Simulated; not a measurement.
# The cost of calculations on C2H6BeFSi

C2H6BeFSi has 11 atoms, and is taken here as neutral and with spin multiplicity 2. A run at the r²SCAN-D4/def2-SVP level (99 basis functions) finished in 3.9 s, on 2 threads of an Arm Neoverse V1. Every run below took under ten seconds.

Neighbour distances include: Si–F 1.67 Å, Si–C 1.89 Å, Be–F 1.70 Å, C–C 1.55 Å. Single points, computed with an electronic-structure code. Settings: unrestricted. Each one ran with 2 threads of an Arm Neoverse V1.

| Method | Basis | Energy (hartree) | Wall time | Notes |
| --- | --- | --- | --- | --- |
| r²SCAN-D4 | def2-SVP (99 functions) | −483.51486 | 3.9 s | no search from other starts |
| HF | STO-3G (35 functions) | −476.41710 | 0.20 s |  |

No ratio is drawn from the two times, since the runs differ in settings.

The r²SCAN-D4/def2-SVP run was launched with `dft run input.yaml --threads 2 --pin off --max-ram 4350MiB --events-out events.jsonl --progress --plain --runs-dir runs`.

Times are wall-clock times, each measured once on a shared host, where other jobs can slow it. The program was a development build of December 2026, and later builds may differ in speed. Unless noted, its times include a search for a lower state from other starts. Results belong to these settings; their convergence is not shown here.
